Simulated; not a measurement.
# Timings for C2F8Ge: LDA, CCSD(T) and more

C2F8Ge (SMILES F[C](F)(F)[Ge]([F])([F])[C](F)(F)F) has 11 atoms, and is taken here as neutral and with spin multiplicity 1. A run at the CCSD(T)/def2-TZVPP level (358 basis functions) needed 35 s, on one NVIDIA H100 GPU and 4 threads of an AMD EPYC 7R13 (Zen 3). Every run below took under a minute.

Neighbour distances: Ge–F 1.71 Å, Ge–C 2.01 Å, C–F 1.33 to 1.34 Å. Single points, run with an electronic-structure code. Each run used one NVIDIA H100 GPU and 4 threads of an AMD EPYC 7R13 (Zen 3).

| Method | Basis | Energy (hartree) | Correlation energy (hartree) | HOMO–LUMO gap (eV) | Dipole (D) | Wall time | Notes |
| --- | --- | --- | --- | --- | --- | --- | --- |
| LDA | def2-TZVPP (358 functions) | −2943.57689 | – | 6.46 | – | 2.0 s |  |
| revPBE-D4 | def2-TZVPP (358 functions) | −2952.00175 | – | 6.66 | – | 2.1 s |  |
| B97M-V | def2-TZVPP (358 functions) | −2951.75507 | – | 7.38 | – | 2.3 s |  |
| r²SCAN-D4 | def2-TZVPP (358 functions) | −2952.06968 | – | 7.29 | 0.81 | 2.5 s | also forces |
| HSE06-D4 | def2-TZVPP (358 functions) | −2951.30357 | – | 8.51 | – | 3.9 s |  |
| PBE0-D4 | def2-TZVPP (358 functions) | −2951.33782 | – | 9.30 | – | 2.0 s |  |
| r²SCAN0-D4 | def2-TZVPP (358 functions) | −2951.92580 | – | 9.75 | – | 3.1 s |  |
| B2PLYP | def2-TZVPP (358 functions) | −2951.58665 | – | – | – | 4.1 s | 19 frozen orbitals |
| MP2 | def2-QZVPP (659 functions) | −2950.16566 | −3.01098 | – | – | 9.0 s | 19 frozen orbitals |
| RPA@PBE | def2-TZVPP (358 functions) | −2950.66305 | −3.75946 | – | – | 3.7 s | 19 frozen orbitals |
| CCSD(T) | def2-TZVPP (358 functions) | −2949.68877 | −2.61411 | – | – | 35 s | 19 frozen orbitals |

No ratio to LDA/def2-TZVPP is drawn for the higher levels, because of different settings or a GPU on a shared host.

The CCSD(T)/def2-TZVPP run was launched with `dft run in.yaml --threads 4 --pin off --events-out ev --progress --plain --max-ram 41984MiB --backend cuda --devices 0, --max-vram 37GiB`.

Each time is the wall time of a single run on a host shared with other jobs, which makes it rough. Other jobs may have used the GPU too. The times of the program are those of a development build of December 2026. Unless noted, its times include a search for a lower state from other starts. Results belong to these settings; their convergence is not shown here.
